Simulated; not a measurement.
# CH4NSn at 2 levels of theory: results, times and hardware

CH4NSn has 7 atoms, and is taken here with a charge of +1 and with spin multiplicity 1. A run at the r²SCAN-D4/def2-SVP level (74 basis functions) needed 3.3 s, on 1 thread of an Intel Xeon at 2.5 GHz (Skylake/Cascade Lake). Every run below took under ten seconds.

Neighbour distances: C–N 1.26 Å, Sn–H 2.02 Å, N–H 1.02 Å, C–H 1.09 to 1.10 Å. No bond of normal length joins CH3N and SnH, which come within 2.67 Å. Single points, run with an electronic-structure code. Each run used 1 thread of an Intel Xeon at 2.5 GHz (Skylake/Cascade Lake).

| Method | Basis | Energy (hartree) | Wall time | Notes |
| --- | --- | --- | --- | --- |
| r²SCAN-D4 | def2-SVP (74 functions) | −309.15695 | 3.3 s | no search from other starts; core potential |
| HF | STO-3G (41 functions) | −6056.43117 | 1.3 s |  |

No cost ratio is given, since the runs differ in settings.

The r²SCAN-D4/def2-SVP run was launched with `dft run input.yaml --threads 1 --pin off --max-ram 2610MiB --events-out events.jsonl --progress --plain --runs-dir runs`.

Each time is the wall time of a single run on a shared host, where other jobs can slow it. The program was a development build of December 2026, and later builds may differ in speed. Unless noted, its times include a search for a lower state from other starts. Results belong to these settings; their convergence is not shown here.
